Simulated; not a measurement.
What PBE and r²SCAN cost for GeAs2

The system is a crystal of composition GeAs2. A run at the r²SCAN level (6 atoms, 12×12×4 k mesh) finished in 43 s, on 1 thread of an Intel Xeon at 2.7 GHz.

Cell: 6 atoms, space group P-3m1, edges of 3.777, 3.777 and 12.569 Å, angles of 90°, 90° and 120°, 25.88 Å³ per atom. Single points with forces and stress, computed with an electronic-structure code. Settings: a 12×12×4 k mesh; no spin polarisation. Hardware for each run: 1 thread of an Intel Xeon at 2.7 GHz.

Method  Basis        Gap (eV)  Pressure (GPa)  Largest force (eV/Å)  Wall time  Notes
PBE     PAW, 420 eV  none      0.0             0.001                 3.0 min    also bands on a path, DOS, Bader charges, populations and fields on a grid
r²SCAN  PAW, 500 eV  none      −2.1            0.356                 43 s

No ratio is drawn from the two times, since the runs differ in settings.

The r²SCAN run was launched with:
    dft run input.yaml --threads 1 --pin off --max-ram 2560MiB --backend cpu --events-out ev --progress --plain --runs-dir out

Times are wall-clock times, each measured once on a shared host, where other jobs can slow it. The times of the program are those of a development build of December 2026. Results belong to these settings; their convergence is not shown here.
